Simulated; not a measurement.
# How long does r²SCAN take for LiPS2?

LiPS2 has 4 atoms, and is taken here as neutral and with spin multiplicity 1. A run at the r²SCAN-D4/def2-SVP level (63 basis functions) took 2.0 s, on 1 thread of an Arm Neoverse V1. Every run below took under ten seconds.

Neighbour distances: S–S 2.06 Å, P–S 2.13 Å, Li–S 2.75 Å, Li–P 2.34 Å. Single points, run with an electronic-structure code. Each one ran with 1 thread of an Arm Neoverse V1.
- r²SCAN-D4 (def2-SVP, 63 functions; no search from other starts): 2.0 s; energy −1144.83929 hartree
- HF (STO-3G, 32 functions): 0.18 s; energy −1130.64104 hartree

No ratio is drawn from the two times, since the runs differ in settings.

The r²SCAN-D4/def2-SVP run was launched with `dft run input.yaml --threads 1 --pin off --max-ram 2610MiB --events-out events.jsonl --progress --plain --runs-dir runs`.

Times are wall-clock times, each measured once on a shared host, where other jobs can slow it. The times of the program are those of a development build of December 2026. Unless noted, its times include a search for a lower state from other starts. The results hold for the settings shown, and need not be converged.
